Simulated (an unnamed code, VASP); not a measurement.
# Timings for CoZn: HSE06

The system is a crystal of composition CoZn. A run at the HSE06 level (2 atoms, 6×6×6 k mesh) finished in 68 s in the unnamed code, on 2 threads of an Arm Neoverse V1.

Cell: 2 atoms, space group F-43m, edges of 3.878 Å, angles of 60°, 20.62 Å³ per atom. Single point with forces, stress, DOS, Bader charges, populations and fields on a grid, run with the unnamed code. Settings: plane waves to 420 eV with PAW; a 6×6×6 k mesh; spin-polarised. HSE06 took 68 s on 2 threads of an Arm Neoverse V1. Result: no gap, pressure 4.4 GPa, net moment 2.12 μB.

Another cell: 2 atoms, space group F-43m, edges of 3.731 Å, angles of 60°, 18.36 Å³ per atom. Single point with populations and fields on a grid, computed with VASP 6.6.1. Settings: plane waves to 600 eV with PAW (Co, Zn); a 7×7×7 k mesh; spin-polarised; PBEsol. Result: no gap, pressure 0.3 GPa, net moment 1.33 μB.

The HSE06 run was launched with `dft run input.yaml --threads 2 --pin off --max-ram 5120MiB --backend cpu --events-out ev --progress --plain --runs-dir out`.

Each time is the wall time of a single run on a host shared with other jobs, which makes it rough. The times of the unnamed code are those of a development build of December 2026. With spin, its times can include a search for a lower state. Results belong to these settings; their convergence is not shown here.
